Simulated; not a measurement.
# C7H8FIn: results and run times by method

C7H8FIn (SMILES [CH3][In]([F])[c]1ccccc1) has 17 atoms, and is taken here as neutral and with spin multiplicity 1. A run at the CCSD(T)/def2-TZVPP level (410 basis functions) finished in 72 s, on one NVIDIA H100 GPU and 2 threads of an AMD EPYC 7R13 (Zen 3). Every run below took under five minutes.

Neighbour distances: In–F 1.98 Å, In–C 2.12 to 2.13 Å, C–C 1.39 to 1.40 Å, C–H 1.08 to 1.09 Å. Single points, run with an electronic-structure code. Settings: core potential. Hardware for each run: one NVIDIA H100 GPU and 2 threads of an AMD EPYC 7R13 (Zen 3).

| Method | Basis | Energy (hartree) | Correlation energy (hartree) | HOMO–LUMO gap (eV) | Dipole (D) | Wall time | Notes |
| --- | --- | --- | --- | --- | --- | --- | --- |
| LDA | def2-TZVPP (410 functions) | −558.24067 | – | 4.29 | – | 2.8 s |  |
| BLYP-D4 | def2-TZVPP (410 functions) | −561.57457 | – | 4.26 | – | 2.9 s |  |
| B97M-V | def2-TZVPP (410 functions) | −561.69418 | – | 4.55 | – | 4.6 s |  |
| r²SCAN-D4 | def2-TZVPP (410 functions) | −561.58638 | – | 4.71 | 3.52 | 3.8 s | also forces |
| HSE06-D4 | def2-TZVPP (410 functions) | −561.27726 | – | 5.33 | – | 6.5 s |  |
| PBE0-D4 | def2-TZVPP (410 functions) | −561.29931 | – | 6.08 | – | 3.8 s |  |
| ωB97X-V | def2-TZVPP (410 functions) | −561.57932 | – | 10.04 | – | 9.5 s |  |
| B2PLYP | def2-TZVPP (410 functions) | −561.20315 | – | – | – | 7.5 s | 12 frozen orbitals |
| MP2 | def2-QZVPP (778 functions) | −560.51505 | −1.94602 | – | – | 15 s | 12 frozen orbitals |
| RPA@PBE | def2-TZVPP (410 functions) | −561.01960 | −2.56600 | – | – | 10 s | 12 frozen orbitals |
| CCSD(T) | def2-TZVPP (410 functions) | −560.31233 | −1.76102 | – | – | 72 s | 12 frozen orbitals |

No ratio to LDA/def2-TZVPP is drawn for the higher levels, because of different settings or a GPU on a shared host.

The CCSD(T)/def2-TZVPP run was launched with `dft run in.yaml --threads 2 --pin off --events-out ev --progress --plain --max-ram 22528MiB --backend cuda --devices 0, --max-vram 18GiB`.

Times are wall-clock times, each measured once on a shared host, where other jobs can slow it. Other jobs may have used the GPU too. The program was a development build of December 2026, and later builds may differ in speed. Unless noted, its times include a search for a lower state from other starts. The results hold for the settings shown, and need not be converged.
